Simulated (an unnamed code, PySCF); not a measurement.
# The cost of calculations on C3H7FGe

C3H7FGe (SMILES FCC=[CH][GeH3]) has 12 atoms, and is taken here as neutral and with spin multiplicity 1. A run at the MP2/aug-cc-pVTZ level (404 basis functions) finished in 21 s in the unnamed code, on 4 threads of an Arm Neoverse V2.

Neighbour distances include: Ge–C 1.95 Å, C–F 1.38 Å, C–C 1.32 to 1.49 Å, Ge–H 1.49 to 1.50 Å. TDDFT calculation with polarisability and fields on a grid, computed with PySCF 2.14.0 (with in-house routines). Settings: def2-SVPD (177 functions); density fitting; continuum solvent, dimethylsulfoxide; B3LYP (6 singlets). Result: lowest singlet excitation 6.61 eV, HOMO–LUMO gap 6.92 eV.

Another geometry was used too. Neighbour distances include: Ge–C 1.94 Å, C–F 1.37 Å, C–C 1.32 to 1.50 Å, Ge–H 1.49 Å. Single point, run with the unnamed code. Settings: aug-cc-pVTZ (404 functions). MP2 (13 frozen orbitals) took 21 s on 4 threads of an Arm Neoverse V2. Result: energy −2293.54466 hartree, correlation energy −0.97688 hartree.

The MP2/aug-cc-pVTZ run was launched with `dft run input.yaml --threads 4 --pin off --max-ram 10800MiB --backend cpu --events-out ev --progress --plain --runs-dir out`.

Each time is the wall time of a single run on a host shared with other jobs, which makes it rough. The times of the unnamed code are those of a development build of December 2026. Unless noted, its times include a search for a lower state from other starts. Results belong to these settings; their convergence is not shown here.
